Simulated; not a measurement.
# The cost of calculations on CaH

CaH has 2 atoms, and is taken here with a charge of −1 and with spin multiplicity 1. A run at the CCSD(T)/6-31G level (31 basis functions) took 1.1 s, on 1 thread of an Arm Neoverse V1. Every run below took under a minute.

Neighbour distances: Ca–H 1.99 Å. Single points, run with an electronic-structure code. Settings: unrestricted. Each one ran with 1 thread of an Arm Neoverse V1.
- PBE (cc-pV5Z, 159 functions): 15 s; energy −677.94468 hartree
- CCSD(T) (6-31G, 31 functions; 5 frozen orbitals): 1.1 s; energy −677.45695 hartree, correlation energy −0.19952 hartree

No ratio is drawn from the two times, since the runs differ in settings. ⟨S²⟩ of the unrestricted determinant reaches 0.50, against 0.00 for a pure spin state. The T1 diagnostic reaches 0.088, so coupled cluster is less dependable here than usual.

The CCSD(T)/6-31G run was launched with `dft run job.yaml --threads 1 --pin off --max-ram 3480MiB --events-out events.jsonl --progress --plain --runs-dir runs`.

Times are wall-clock times, each measured once on a shared host, where other jobs can slow it. The times of the program are those of a development build of December 2026. Unless noted, its times include a search for a lower state from other starts. Results belong to these settings; their convergence is not shown here.
